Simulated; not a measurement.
# CH6B7NS at 3 levels of theory: results, times and hardware

CH6B7NS has 16 atoms, and is taken here with a charge of −2 and with spin multiplicity 3, which need not be its ground state. A run at the PBE0-D4/def2-SVP level (174 basis functions) finished in 3.9 min, on 4 threads of an Intel Xeon at 2.5 GHz. Every run below took under five minutes.

Neighbour distances include: C–S 1.64 Å, C–N 1.19 Å, B–N 1.49 Å, B–B 1.67 to 1.83 Å. Single points, computed with an electronic-structure code. Settings: def2-SVP (174 functions); unrestricted; no search from other starts. Each run used 4 threads of an Intel Xeon at 2.5 GHz.

| Method | Energy (hartree) | Wall time | Notes |
| --- | --- | --- | --- |
| PBE-D4 | −667.68587 | 37 s | started from an earlier run |
| r²SCAN-D4 | −668.04313 | 2.8 min | started from an earlier run |
| PBE0-D4 | −667.75991 | 3.9 min |  |

No ratio to PBE-D4 is drawn for r²SCAN-D4 or PBE0-D4, because of different settings or a start from an earlier run. The highest filled level lies above zero in at least one run, where the extra charge is then held only by the finite basis.

The PBE0-D4 run was launched with `dft run in.yaml --threads 4 --pin off --events-out ev --progress --plain --max-ram 4787MiB`.

Each time is the wall time of a single run on a shared host, where other jobs can slow it. The times of the program are those of a development build of December 2026. Results belong to these settings; their convergence is not shown here.
